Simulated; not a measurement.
# What PBE and PBE0 cost for Sn4F6

Sn4F6 has 10 atoms, and is taken here as neutral and with spin multiplicity 3, which need not be its ground state. A run at the PBE0-D4/def2-TZVP level (386 basis functions) needed 71 s, on 4 threads of an Arm Neoverse V2. Every run below took under five minutes.

Neighbour distances: Sn–Sn 3.17 Å, Sn–F 2.10 to 2.31 Å. Single points, computed with an electronic-structure code. Settings: def2-TZVP (386 functions); unrestricted; no search from other starts; core potential. Each one ran with 4 threads of an Arm Neoverse V2.
- PBE-D4 (started from an earlier run): 18 s; energy −1456.35235 hartree
- PBE0-D4: 71 s; energy −1456.33462 hartree

No cost ratio is given, since the runs differ in settings.

The PBE0-D4 run was launched with `dft run in.yaml --threads 4 --pin off --events-out ev --progress --plain --max-ram 6963MiB`.

Each time is the wall time of a single run on a shared host, where other jobs can slow it. The times of the program are those of a development build of December 2026. Results belong to these settings; their convergence is not shown here.
